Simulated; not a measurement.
Si4O: results and run times by method

Si4O has 5 atoms, and is taken here as neutral and with spin multiplicity 5, which need not be its ground state. A run at the CCSD(T)/def2-TZVPP level (199 basis functions) needed 3.0 min, on 4 threads of an Intel Xeon 6975P-C (Granite Rapids), building on an earlier run.

Neighbour distances: Si–Si 2.35 to 2.77 Å, Si–O 1.69 to 1.75 Å. Single points, run with an electronic-structure code. Settings: unrestricted; no search from other starts. Each one ran with 4 threads of an Intel Xeon 6975P-C (Granite Rapids).

Method     Basis                       Energy (hartree)  Correlation energy (hartree)  Wall time  Notes
PBE-D4     def2-TZVP (179 functions)   −1232.52574       –                             2.2 s      started from an earlier run
r²SCAN-D4  def2-TZVP (179 functions)   −1233.02576       –                             4.4 s      started from an earlier run
HF         STO-3G (41 functions)       −1216.04766       –                             0.20 s
PBE0-D4    def2-TZVP (179 functions)   −1232.60757       –                             4.0 s      started from an earlier run
ωB97X-V    def2-TZVP (179 functions)   −1232.90868       –                             14 s       started from an earlier run
PBE-QIDH   def2-TZVP (179 functions)   −1232.21903       –                             4.8 s      21 frozen orbitals; started from an earlier run
MP2        def2-TZVP (179 functions)   −1231.14740       −0.59671                      2.6 s      21 frozen orbitals; started from an earlier run
CCSD(T)    def2-TZVPP (199 functions)  −1231.23354       −0.68245                      3.0 min    21 frozen orbitals; started from an earlier run

No ratio to PBE-D4/def2-TZVP is drawn for the higher levels, because of different settings or a start from an earlier run. ⟨S²⟩ of the unrestricted determinant reaches 6.20, against 6.00 for a pure spin state.

The CCSD(T)/def2-TZVPP run was launched with:
    dft run in.yaml --threads 4 --pin off --events-out ev --progress --plain --max-ram 4787MiB

Times are wall-clock times, each measured once on a shared host, where other jobs can slow it. The program was a development build of December 2026, and later builds may differ in speed. Results belong to these settings; their convergence is not shown here.
